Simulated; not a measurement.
# C4H6O at 8 levels of theory: results, times and hardware

C4H6O (SMILES C=C=COC) has 11 atoms, and is taken here as neutral and with spin multiplicity 1. A run at the CCSD(T)/def2-TZVPP level (239 basis functions) finished in 2.0 min, on 4 threads of an AMD EPYC 7R43 (Zen 3).

Neighbour distances: C–O 1.35 to 1.41 Å, C–C 1.30 to 1.31 Å, C–H 1.08 to 1.10 Å. Single points, computed with an electronic-structure code. Hardware for each run: 4 threads of an AMD EPYC 7R43 (Zen 3).

| Method | Basis | Energy (hartree) | Correlation energy (hartree) | HOMO–LUMO gap (eV) | Dipole (D) | Wall time | Notes |
| --- | --- | --- | --- | --- | --- | --- | --- |
| PBE-D4 | def2-TZVPP (239 functions) | −230.98440 | – | 4.12 | 0.98 | 3.1 s | also forces |
| r²SCAN-D4 | def2-TZVPP (239 functions) | −231.13317 | – | 4.56 | 1.02 | 4.5 s | also forces |
| PBE0-D4 | def2-TZVPP (239 functions) | −230.99643 | – | 6.36 | – | 2.4 s |  |
| ωB97M-V | def2-TZVPP (239 functions) | −231.16612 | – | 10.68 | 1.05 | 9.0 s | also forces |
| ωB97X-V | def2-TZVPP (239 functions) | −231.19025 | – | 10.92 | – | 6.5 s |  |
| B2PLYP | def2-TZVPP (239 functions) | −231.07257 | – | – | – | 6.0 s | 5 frozen orbitals |
| MP2 | def2-QZVPP (465 functions) | −230.78291 | −0.94071 | – | – | 24 s | 5 frozen orbitals |
| CCSD(T) | def2-TZVPP (239 functions) | −230.78796 | −0.95615 | – | – | 2.0 min | 5 frozen orbitals |

With matching settings and hardware, r²SCAN-D4/def2-TZVPP took about 1.5 times as long as PBE-D4/def2-TZVPP, and ωB97M-V/def2-TZVPP about 2.9 times. No ratio to PBE-D4/def2-TZVPP is drawn for the other higher levels, since the runs differ in settings.

The CCSD(T)/def2-TZVPP run was launched with `dft run in.yaml --threads 4 --pin off --events-out ev --progress --plain --max-ram 10444MiB`.

Each time is the wall time of a single run on a host shared with other jobs, which makes it rough. The times of the program are those of a development build of December 2026. Unless noted, its times include a search for a lower state from other starts. The results hold for the settings shown, and need not be converged.
